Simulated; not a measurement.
# Timings for CH6BClO2: PBE0 and B3LYP

CH6BClO2 has 11 atoms, and is taken here as neutral and with spin multiplicity 1. A geometry optimisation at the B3LYP-D4/cc-pVDZ level (104 basis functions) needed 32 s, on 2 threads of an Intel Xeon 6975P-C (Granite Rapids). Every run below took under a minute.

Neighbour distances at the start: B–Cl 1.79 Å, B–O 1.35 to 1.39 Å, O–H 0.97 Å, C–H 1.10 to 1.11 Å. No bond of normal length joins BH2O2Cl and CH4, which come within 2.21 Å. Geometry optimisation, run with an electronic-structure code. Settings: cc-pVDZ (104 functions). B3LYP-D4 took 32 s on 2 threads of an Intel Xeon 6975P-C (Granite Rapids). Result: energy −677.41329 hartree, dipole 2.11 D.

Neighbour distances at the start: B–Cl 1.78 Å, B–O 1.35 to 1.38 Å, O–H 0.96 Å, C–H 1.10 Å. No bond of normal length joins BH2O2Cl and CH4, which come within 2.21 Å. Geometry optimisation, computed with an electronic-structure code. Settings: def2-SVP (104 functions). PBE0 took 44 s on 2 threads of an Arm Neoverse V2. Result: energy −676.66804 hartree, dipole 2.06 D.

The B3LYP-D4/cc-pVDZ run was launched with `dft run input.yaml --threads 2 --pin off --max-ram 3072MiB --backend cpu --events-out ev --progress --plain --runs-dir out`.

Each time is the wall time of a single run on a host shared with other jobs, which makes it rough. The times of the program are those of a development build of December 2026. Unless noted, its times include a search for a lower state from other starts. The results hold for the settings shown, and need not be converged.
